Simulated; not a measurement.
# What PBE and MP2 cost for Al4Sb4H16

Al4Sb4H16 has 24 atoms, and is taken here as neutral and with spin multiplicity 1. A run at the MP2/def2-SVP level (256 basis functions) needed 19 s, on 4 threads of an Arm Neoverse V1, building on an earlier run. Every run below took under five minutes.

Neighbour distances: Al–Sb 2.73 Å, Sb–H 1.72 Å, Al–H 1.60 Å. Single points, run with an electronic-structure code. Settings: no search from other starts. Hardware for each run: 4 threads of an Arm Neoverse V1.

| Method | Basis | Energy (hartree) | Correlation energy (hartree) | HOMO–LUMO gap (eV) | Dipole (D) | Wall time | Notes |
| --- | --- | --- | --- | --- | --- | --- | --- |
| PBE-D4 | def2-TZVP (444 functions) | −1939.83321 | – | 4.24 | – | 20 s | core potential; started from an earlier run |
| revPBE-D4 | def2-TZVP (444 functions) | −1940.44070 | – | 4.27 | – | 20 s | core potential; started from an earlier run |
| r²SCAN-D4 | def2-TZVP (444 functions) | −1940.67619 | – | 4.57 | – | 37 s | core potential; started from an earlier run |
| HF | STO-3G (160 functions) | −25971.02222 | – | 15.32 | – | 7.0 s |  |
| PBE0-D4 | def2-TZVP (444 functions) | −1939.99449 | – | 5.90 | 0.02 | 82 s | core potential; started from an earlier run; also forces |
| r²SCAN0-D4 | def2-TZVP (444 functions) | −1940.54375 | – | 6.09 | – | 62 s | core potential; started from an earlier run |
| MP2 | def2-SVP (256 functions) | −1934.50604 | −0.80063 | – | – | 19 s | 36 frozen orbitals; core potential; started from an earlier run |

No ratio to PBE-D4/def2-TZVP is drawn for the higher levels, because of different settings or a start from an earlier run.

The MP2/def2-SVP run was launched with `dft run in.yaml --threads 4 --pin off --events-out ev --progress --plain --max-ram 6963MiB`.

Times are wall-clock times, each measured once on a host shared with other jobs, which makes it rough. The times of the program are those of a development build of December 2026. The results hold for the settings shown, and need not be converged.
